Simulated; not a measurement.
The cost of calculations on CH4BrClZn

CH4BrClZn has 8 atoms, and is taken here as neutral and with spin multiplicity 1. A geometry optimisation at the PBE0-D4/def2-SVP level (115 basis functions) needed 3.0 min, on 2 threads of an Arm Neoverse N1. Every run below took under five minutes.

Neighbour distances at the start: Zn–Cl 2.12 Å, Zn–C 1.97 Å, Br–H 1.48 Å, C–H 1.10 Å. No bond of normal length joins CH3ClZn and HBr, which come within 1.75 Å. Geometry optimisation, run with an electronic-structure code. Settings: def2-SVP (115 functions). PBE0-D4 took 3.0 min on 2 threads of an Arm Neoverse N1. Result: energy −4852.83592 hartree, dipole 3.60 D.

Neighbour distances at the start: Zn–Cl 2.22 Å, Zn–C 1.98 Å, Br–H 1.47 Å, C–H 1.09 Å. No bond of normal length joins CH3ClZn and HBr, which come within 2.63 Å. Geometry optimisation, run with an electronic-structure code. Settings: def2-SVP (115 functions). HF took 10 s on 2 threads of an Arm Neoverse V2. Result: energy −4849.24669 hartree, dipole 1.79 D.

The PBE0-D4 run was launched with:
    dft run input.yaml --threads 2 --pin off --max-ram 3072MiB --backend cpu --events-out ev --progress --plain --runs-dir out

Each time is the wall time of a single run on a host shared with other jobs, which makes it rough. The times of the program are those of a development build of December 2026. Unless noted, its times include a search for a lower state from other starts. The results hold for the settings shown, and need not be converged.
